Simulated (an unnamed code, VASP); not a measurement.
# LaCuGa3 at 2 levels of theory: results, times and hardware

The system is a periodic cell of composition LaCuGa3. A run at the r²SCAN+U level (25 atoms, 3×3×3 k mesh) took 7.7 min in VASP, on one NVIDIA H100 GPU and 4 MPI ranks on an AMD EPYC 7R13 (Zen 3).

Cell: 25 atoms, space group I-4m2, edges of 8.538 Å, angles of 104°, 112.3° and 112.3°, 19.04 Å³ per atom. Single point with forces, stress and fields on a grid, computed with VASP 6.6.1. Settings: plane waves to 660 eV with PAW (Cu, Ga_d, La); a 3×3×3 k mesh; no spin polarisation. r²SCAN+U (U = 3 eV on Cu) took 7.7 min on one NVIDIA H100 GPU and 4 MPI ranks on an AMD EPYC 7R13 (Zen 3). Result: no gap, pressure 0.0 GPa, largest force 0.073 eV/Å.

The time of r²SCAN+U includes a first step with PBE, which took 3.5 min. A busy host probably lengthened the run of r²SCAN+U.

Another cell: 25 atoms, space group I-4m2, edges of 8.605 Å, angles of 103.9°, 112.3° and 112.3°, 19.48 Å³ per atom. Single point with forces and stress, run with the unnamed code. Settings: plane waves to 420 eV with PAW; a 3×3×3 k mesh; no spin polarisation; PBE. Result: no gap, pressure 0.0 GPa, largest force 0.055 eV/Å.

Each step of the r²SCAN+U run was launched with `mpirun -np 4 vasp_std > vasp.out`.

Each time is the wall time of a single run on a host shared with other jobs, which makes it rough. Other jobs may have used the GPU too. The unnamed code was a development build of December 2026. Results belong to these settings; their convergence is not shown here.
